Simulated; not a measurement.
# C3H6N2O at 3 levels of theory: results, times and hardware

C3H6N2O (SMILES N=CCNC=O) has 12 atoms, and is taken here as neutral and with spin multiplicity 1. A run at the CCSD(T)/def2-SVP level (114 basis functions) needed 18 s, on 2 threads of an AMD EPYC 7R43 (Zen 3). Every run below took under a minute.

Neighbour distances include: C–O 1.21 Å, C–N 1.27 to 1.44 Å, C–C 1.52 Å, N–H 1.01 to 1.03 Å. Single points, run with an electronic-structure code. Each one ran with 2 threads of an AMD EPYC 7R43 (Zen 3).

| Method | Basis | Energy (hartree) | Correlation energy (hartree) | Wall time | Notes |
| --- | --- | --- | --- | --- | --- |
| MP2 | def2-TZVPP (270 functions) | −302.09036 | −1.12494 | 8.7 s | 6 frozen orbitals |
| CCSD(T) | def2-SVP (114 functions) | −301.60113 | −0.98517 | 18 s | 6 frozen orbitals |

No ratio is drawn from the two times, since the runs differ in settings.

Another geometry was used too. Neighbour distances include: C–O 1.20 Å, C–N 1.25 to 1.44 Å, C–C 1.51 Å, N–H 1.01 to 1.02 Å. Single point, run with an electronic-structure code. Settings: def2-SVP (114 functions); no search from other starts. r²SCAN-D4 took 1.3 s on 2 threads of an Intel Xeon Platinum 8488C (Sapphire Rapids). Result: energy −302.24751 hartree, HOMO–LUMO gap 5.28 eV.

The CCSD(T)/def2-SVP run was launched with `dft run input.yaml --threads 2 --pin off --max-ram 4350MiB --events-out events.jsonl --progress --plain --runs-dir runs`.

Times are wall-clock times, each measured once on a host shared with other jobs, which makes it rough. The program was a development build of December 2026, and later builds may differ in speed. Unless noted, its times include a search for a lower state from other starts. The results hold for the settings shown, and need not be converged.
